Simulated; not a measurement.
# C5H6AlN: results and run times by method

C5H6AlN (SMILES C#[C][Al]([CH3])[CH2]C#N) has 13 atoms, and is taken here as neutral and with spin multiplicity 1. A run at the CCSD(T)/def2-SVP level (132 basis functions) needed 7.8 s, on 2 threads of an AMD EPYC 9R45 (Zen 5).

Neighbour distances: Al–C 1.91 to 1.99 Å, C–N 1.16 Å, C–C 1.22 to 1.45 Å, C–H 1.08 to 1.11 Å. Single points, computed with an electronic-structure code. Hardware for each run: 2 threads of an AMD EPYC 9R45 (Zen 5).

| Method | Basis | Energy (hartree) | Correlation energy (hartree) | Wall time | Notes |
| --- | --- | --- | --- | --- | --- |
| MP2 | def2-TZVPP (312 functions) | −490.31848 | −1.05291 | 4.2 s | 11 frozen orbitals |
| CCSD(T) | def2-SVP (132 functions) | −489.84809 | −0.94959 | 7.8 s | 11 frozen orbitals |

No cost ratio is given, since the runs differ in settings.

Another geometry was used too. Neighbour distances: Al–C 1.94 to 2.03 Å, C–N 1.15 Å, C–C 1.21 to 1.43 Å, C–H 1.06 to 1.10 Å. Single point, run with an electronic-structure code. Settings: def2-SVP (132 functions); no search from other starts. r²SCAN-D4 took 0.88 s on 2 threads of an AMD EPYC 9R45 (Zen 5). Result: energy −490.82290 hartree, HOMO–LUMO gap 4.78 eV.

The CCSD(T)/def2-SVP run was launched with `dft run input.yaml --threads 2 --pin off --max-ram 5220MiB --events-out events.jsonl --progress --plain --runs-dir runs`.

Times are wall-clock times, each measured once on a host shared with other jobs, which makes it rough. The program was a development build of December 2026, and later builds may differ in speed. Unless noted, its times include a search for a lower state from other starts. Results belong to these settings; their convergence is not shown here.
